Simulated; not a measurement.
# The cost of calculations on C4H5BrN2S

C4H5BrN2S (SMILES BrCCc1ncsn1) has 13 atoms, and is taken here as neutral and with spin multiplicity 1. A run at the CCSD(T)/def2-SVP level (159 basis functions) needed 61 s, on 4 threads of an Arm Neoverse V1. Every run below took under five minutes.

Neighbour distances include: C–Br 1.94 Å, N–S 1.66 Å, C–S 1.72 Å, C–N 1.30 to 1.37 Å. Single points, run with an electronic-structure code. Hardware for each run: 4 threads of an Arm Neoverse V1.
- MP2 (def2-TZVPP, 346 functions; 20 frozen orbitals): 13 s; energy −3234.82568 hartree, correlation energy −1.49689 hartree
- CCSD(T) (def2-SVP, 159 functions; 20 frozen orbitals): 61 s; energy −3233.87702 hartree, correlation energy −1.31121 hartree

No cost ratio is given, since the runs differ in settings.

Another geometry was used too. Neighbour distances include: C–Br 1.95 Å, N–S 1.63 Å, C–S 1.73 Å, C–N 1.29 to 1.35 Å. Single point, run with an electronic-structure code. Settings: def2-SVP (159 functions); no search from other starts. r²SCAN-D4 took 2.5 s on 4 threads of an Arm Neoverse V1. Result: energy −3236.46747 hartree.

The CCSD(T)/def2-SVP run was launched with `dft run input.yaml --threads 4 --pin off --max-ram 7830MiB --events-out events.jsonl --progress --plain --runs-dir runs`.

Times are wall-clock times, each measured once on a shared host, where other jobs can slow it. The program was a development build of December 2026, and later builds may differ in speed. Unless noted, its times include a search for a lower state from other starts. The results hold for the settings shown, and need not be converged.
